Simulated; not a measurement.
# How long does PBE0 take for C6H18SiSn?

C6H18SiSn has 26 atoms, and is taken here with a charge of +1 and with spin multiplicity 2. A run at the PBE0-D4/def2-TZVP level (381 basis functions) needed 2.6 min, on 4 threads of an Arm Neoverse V2.

Neighbour distances include: Sn–Si 2.60 Å, Sn–C 2.19 to 2.20 Å, C–C 1.53 Å, Si–H 1.51 Å. Single points, computed with an electronic-structure code. Settings: def2-TZVP (381 functions); unrestricted; no search from other starts; core potential. Hardware for each run: 4 threads of an Arm Neoverse V2.

| Method | Energy (hartree) | Wall time | Notes |
| --- | --- | --- | --- |
| PBE-D4 | −742.55849 | 15 s | started from an earlier run |
| PBE0-D4 | −742.63229 | 2.6 min |  |
| r²SCAN0-D4 | −742.88429 | 4.6 min | started from an earlier run |

No ratio to PBE-D4 is drawn for PBE0-D4 or r²SCAN0-D4, because of different settings or a start from an earlier run.

The PBE0-D4 run was launched with `dft run in.yaml --threads 4 --pin off --events-out ev --progress --plain --max-ram 6963MiB`.

Each time is the wall time of a single run on a shared host, where other jobs can slow it. The times of the program are those of a development build of December 2026. The results hold for the settings shown, and need not be converged.
